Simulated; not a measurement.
# How long does CCSD(T) take for C2H9NSSi?

C2H9NSSi (SMILES NCC([SiH3])S) has 14 atoms, and is taken here as neutral and with spin multiplicity 1. A run at the CCSD(T)/def2-TZVPP level (303 basis functions) took 7.1 min, on 4 threads of an Intel Xeon Platinum 8488C (Sapphire Rapids). Every run below took under ten minutes.

Neighbour distances include: C–S 1.82 Å, Si–C 1.89 Å, C–N 1.45 Å, C–C 1.52 Å. Single points, run with an electronic-structure code. Each one ran with 4 threads of an Intel Xeon Platinum 8488C (Sapphire Rapids).

| Method | Basis | Energy (hartree) | Correlation energy (hartree) | HOMO–LUMO gap (eV) | Dipole (D) | Wall time | Notes |
| --- | --- | --- | --- | --- | --- | --- | --- |
| BLYP-D4 | def2-TZVPP (303 functions) | −824.07406 | – | 4.90 | – | 2.2 s |  |
| revPBE-D4 | def2-TZVPP (303 functions) | −823.98868 | – | 4.95 | – | 2.6 s |  |
| B97M-V | def2-TZVPP (303 functions) | −823.94644 | – | 5.48 | – | 8.0 s |  |
| r²SCAN-D4 | def2-TZVPP (303 functions) | −823.99555 | – | 5.49 | 1.94 | 4.6 s | also forces |
| HSE06-D4 | def2-TZVPP (303 functions) | −823.69232 | – | 6.30 | – | 4.1 s |  |
| PBE0-D4 | def2-TZVPP (303 functions) | −823.71536 | – | 7.08 | – | 4.5 s |  |
| r²SCAN0-D4 | def2-TZVPP (303 functions) | −823.97609 | – | 7.45 | – | 5.5 s |  |
| B2PLYP | def2-TZVPP (303 functions) | −823.75664 | – | – | – | 6.5 s | 13 frozen orbitals |
| MP2 | def2-QZVPP (581 functions) | −822.91676 | −0.93829 | – | – | 44 s | 13 frozen orbitals |
| RPA@PBE | def2-TZVPP (303 functions) | −823.38805 | −1.49798 | – | – | 6.5 s | 13 frozen orbitals |
| CCSD(T) | def2-TZVPP (303 functions) | −822.92906 | −0.97738 | – | – | 7.1 min | 13 frozen orbitals |

At the same numerical settings on the same kind of machine, B2PLYP/def2-TZVPP took about 3.0 times as long as BLYP-D4/def2-TZVPP, RPA@PBE/def2-TZVPP about 3.0 times and CCSD(T)/def2-TZVPP about 200 times. No ratio to BLYP-D4/def2-TZVPP is drawn for r²SCAN-D4/def2-TZVPP or MP2/def2-QZVPP, since the runs differ in settings.

The CCSD(T)/def2-TZVPP run was launched with `dft run in.yaml --threads 4 --pin off --events-out ev --progress --plain --max-ram 10444MiB`.

Times are wall-clock times, each measured once on a host shared with other jobs, which makes it rough. The program was a development build of December 2026, and later builds may differ in speed. Unless noted, its times include a search for a lower state from other starts. The results hold for the settings shown, and need not be converged.
